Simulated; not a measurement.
# The cost of calculations on AsP6

AsP6 has 7 atoms, and is taken here with a charge of −1 and with spin multiplicity 3, which need not be its ground state. A run at the PBE0-D4/def2-TZVPD level (312 basis functions) finished in 40 s, on 4 threads of an Arm Neoverse V1. Every run below took under five minutes.

Neighbour distances: As–P 2.27 Å, P–P 2.24 to 2.31 Å. Single points, computed with an electronic-structure code. Settings: def2-TZVPD (312 functions); unrestricted; no search from other starts. Each one ran with 4 threads of an Arm Neoverse V1.
- PBE-D4 (started from an earlier run): 38 s; energy −4282.96838 hartree
- r²SCAN-D4 (started from an earlier run): 97 s; energy −4284.03878 hartree
- PBE0-D4: 40 s; energy −4283.17234 hartree

No ratio to PBE-D4 is drawn for r²SCAN-D4 or PBE0-D4, because of different settings or a start from an earlier run. The highest filled level lies above zero in at least one run, where the extra charge is then held only by the finite basis.

The PBE0-D4 run was launched with `dft run in.yaml --threads 4 --pin off --events-out ev --progress --plain --max-ram 4787MiB`.

Times are wall-clock times, each measured once on a shared host, where other jobs can slow it. The times of the program are those of a development build of December 2026. Results belong to these settings; their convergence is not shown here.
